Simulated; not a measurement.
# Ga35BN36 at 3 levels of theory: results, times and hardware

The system is a supercell of composition Ga35BN36. A run at the HSE06 level (72 atoms, 1×1×1 shifted k mesh) needed 31 s, on one NVIDIA H100 GPU and 4 threads of an AMD EPYC 7R13 (Zen 3), building on an earlier run. Every run below took under a minute.

Cell: 72 atoms, edges of 9.656, 9.656 and 10.487 Å, angles of 90°, 90° and 120°, 11.76 Å³ per atom. Single points with forces, computed with an electronic-structure code. Settings: no spin polarisation. Each one ran with one NVIDIA H100 GPU and 4 threads of an AMD EPYC 7R13 (Zen 3).

| Method | Basis | k mesh | Gap (eV) | Largest force (eV/Å) | Wall time | Notes |
| --- | --- | --- | --- | --- | --- | --- |
| PBE | PAW (an earlier set), 420 eV | 2×2×2 shifted | 2.65 | 0.142 | 31 s | started from an earlier run; also populations and analysis of states |
| r²SCAN | PAW (an earlier set), 500 eV | 2×2×2 shifted | 3.05 | 0.326 | 12 s |  |
| HSE06 | PAW (an earlier set), 420 eV | 1×1×1 shifted | 4.72 | 0.228 | 31 s | started from an earlier run; also populations and analysis of states |

No ratio to PBE is drawn for r²SCAN or HSE06, since the runs differ in settings.

Each time is the wall time of a single run on a shared host, where other jobs can slow it. Other jobs may have used the GPU too. The times of the program are those of a development build of December 2026. Gaps lie between the cell's highest filled and lowest empty level on the k mesh. The 1×1×1 mesh is coarse, and a denser one would cost more. Results belong to these settings; their convergence is not shown here.
